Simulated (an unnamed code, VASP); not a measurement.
Timings for Be16Se7S9: HSE06

The system is a periodic cell of composition Be16Se7S9. A run at the HSE06 level (64 atoms, 1×1×1 k mesh) took 27 min in VASP, with 1 MPI rank on an Intel Xeon Platinum 8259CL (Cascade Lake).

Cell: 64 atoms, space group P1, edges of 9.930 Å, angles of 90°, 15.30 Å³ per atom. Single point with forces and stress, run with VASP 6.6.1. Settings: plane waves to 520 eV with PAW (Be, S, Se); a 1×1×1 k mesh; no spin polarisation. HSE06 (PRECFOCK = Fast) took 27 min with 1 MPI rank on an Intel Xeon Platinum 8259CL (Cascade Lake). Result: gap 3.52 eV, pressure 1.3 GPa, largest force 0.098 eV/Å.

The time of HSE06 includes a first step with PBE, which took 4.8 min.

Starting cell: 64 atoms, space group P1, edges of 9.932 Å, angles of 90°, 15.31 Å³ per atom. Relaxation of the atoms and part of the cell, run with the unnamed code. Further output: populations. Settings: plane waves to 420 eV with PAW; a 1×1×1 shifted k mesh; no spin polarisation; symmetry off; PBEsol. Result: relaxed volume 15.30 Å³/atom, gap 3.32 eV.

Each step of the HSE06 run was launched with:
    mpirun -np 1 vasp_gam > vasp.out

Each time is the wall time of a single run on a host shared with other jobs, which makes it rough. The unnamed code was a development build of December 2026. Gaps are read on the k mesh, which can miss the band edges. Results belong to these settings; their convergence is not shown here.
